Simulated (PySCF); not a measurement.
# What PBE and B3LYP cost for CH3Cl3SSi

CH3Cl3SSi (SMILES S[SiH2]C(Cl)(Cl)Cl) has 9 atoms, and is taken here as neutral and with spin multiplicity 1. An NMR calculation at the B3LYP/pcSseg-2 level (293 basis functions) finished in 88 s in PySCF, on 1 thread of an Arm Neoverse N1. Every run below took under five minutes.

Neighbour distances include: Si–S 2.13 Å, C–Cl 1.77 to 1.79 Å, Si–C 1.92 Å, S–H 1.35 Å. NMR calculations, run with PySCF 2.14.0 (with in-house routines). Settings: pcSseg-2 (293 functions); density fitting.

| Method | Mean C shielding (ppm) | Mean H shielding (ppm) | HOMO–LUMO gap (eV) | Wall time | Hardware |
| --- | --- | --- | --- | --- | --- |
| BLYP | 48.2 | 27.76 | 4.51 | 84 s | 1 thread, Arm Neoverse N1 |
| PBE | 56.3 | 27.43 | 4.55 | 85 s | 1 thread, Arm Neoverse N1 |
| B3LYP | 60.4 | 27.84 | 6.34 | 88 s | 1 thread, Arm Neoverse N1 |
| PBE0 | 70.6 | 27.59 | 6.84 | 44 s | 1 thread, Arm Neoverse V1 |

On like hardware and at like settings, B3LYP took about as long as PBE. No ratio to PBE is drawn for PBE0, since the runs differ in hardware.

Times are wall-clock times, each measured once on a host shared with other jobs, which makes it rough. Results belong to these settings; their convergence is not shown here.
